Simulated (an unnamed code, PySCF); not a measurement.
# The cost of calculations on C5H9O2P

C5H9O2P (SMILES C#CP(=O)(O)C(C)C) has 17 atoms, and is taken here as neutral and with spin multiplicity 1.

Neighbour distances include: P–O 1.47 to 1.61 Å, C–P 1.78 to 1.84 Å, C–C 1.20 to 1.52 Å, O–H 0.96 Å. Single points, computed with the unnamed code. Hardware for each run: 2 threads of an Intel Xeon at 2.7 GHz.

| Method | Basis | Energy (hartree) | Wall time | Notes |
| --- | --- | --- | --- | --- |
| r²SCAN-D4 | def2-SVP (161 functions) | −687.14365 | 3.9 s | no search from other starts |
| HF | STO-3G (53 functions) | −676.67775 | 0.64 s |  |

No ratio is drawn from the two times, since the runs differ in settings.

Neighbour distances include: P–O 1.47 to 1.61 Å, C–P 1.78 to 1.84 Å, C–C 1.20 to 1.52 Å, O–H 0.96 Å. TDDFT calculation with polarisability, run with PySCF 2.14.0 (with in-house routines). Settings: def2-SVPD (242 functions); density fitting; PBE0 (6 singlets and 2 triplets). Result: lowest singlet excitation 6.14 eV, HOMO–LUMO gap 7.77 eV.

The r²SCAN-D4/def2-SVP run was launched with `dft run input.yaml --threads 2 --pin off --max-ram 5220MiB --events-out events.jsonl --progress --plain --runs-dir runs`.

Each time is the wall time of a single run on a host shared with other jobs, which makes it rough. The times of the unnamed code are those of a development build of December 2026. Unless noted, its times include a search for a lower state from other starts. Results belong to these settings; their convergence is not shown here.
